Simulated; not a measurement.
# Timings for OF2: B3LYP and MP2

OF2 has 3 atoms, and is taken here with a charge of +2 and with spin multiplicity 1. A run at the MP2/cc-pVQZ-DK level (165 basis functions) took 33 s, on 1 thread of an Arm Neoverse V2. Every run below took under a minute.

Neighbour distances: O–F 1.33 Å. Single point, run with an electronic-structure code. Settings: 6-31G* (45 functions); unrestricted. B3LYP took 4.2 s on 1 thread of an Intel Xeon Platinum 8259CL (Cascade Lake). Result: energy −273.25145 hartree.

⟨S²⟩ of the unrestricted determinant reaches 0.37, against 0.00 for a pure spin state.

Another geometry was used too. Neighbour distances: O–F 1.30 Å. Single point, computed with an electronic-structure code. Settings: cc-pVQZ-DK (165 functions); unrestricted. MP2 (3 frozen orbitals) took 33 s on 1 thread of an Arm Neoverse V2. Result: energy −273.15899 hartree, correlation energy −0.71128 hartree.

⟨S²⟩ of the unrestricted determinant reaches 1.02, against 0.00 for a pure spin state.

The MP2/cc-pVQZ-DK run was launched with `dft run input.yaml --threads 1 --pin off --max-ram 3480MiB --events-out events.jsonl --progress --plain --runs-dir runs`.

Times are wall-clock times, each measured once on a host shared with other jobs, which makes it rough. The program was a development build of December 2026, and later builds may differ in speed. Unless noted, its times include a search for a lower state from other starts. The results hold for the settings shown, and need not be converged.
